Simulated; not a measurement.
# What PBE and CCSD(T) cost for CH2BGe

CH2BGe has 5 atoms, and is taken here as neutral and with spin multiplicity 2. A run at the CCSD(T)/def2-TZVPP level (138 basis functions) took 23 s, on 2 threads of an Intel Xeon Platinum 8581C (Emerald Rapids). Every run below took under a minute.

Neighbour distances: Ge–C 1.79 Å, B–C 1.45 Å, B–H 1.20 Å. Single points, computed with an electronic-structure code. Settings: def2-TZVPP (138 functions); unrestricted. Each run used 2 threads of an Intel Xeon Platinum 8581C (Emerald Rapids).

| Method | Energy (hartree) | Correlation energy (hartree) | Wall time | Notes |
| --- | --- | --- | --- | --- |
| PBE-D4 | −2140.66615 | – | 2.5 s |  |
| r²SCAN-D4 | −2141.01922 | – | 6.0 s |  |
| B3LYP-D4 | −2141.13394 | – | 2.2 s |  |
| PBE0-D4 | −2140.72103 | – | 2.4 s |  |
| ωB97M-V | −2140.92271 | – | 8.0 s |  |
| CCSD(T) | −2139.50515 | −0.50026 | 23 s | 11 frozen orbitals |

No ratio to PBE-D4 is drawn for the higher levels, because of different settings or searches for a lower state.

The CCSD(T) run was launched with `dft run in.yaml --threads 2 --pin off --events-out ev --progress --plain --max-ram 4352MiB`.

Each time is the wall time of a single run on a host shared with other jobs, which makes it rough. The times of the program are those of a development build of December 2026. Unless noted, its times include a search for a lower state from other starts. The results hold for the settings shown, and need not be converged.
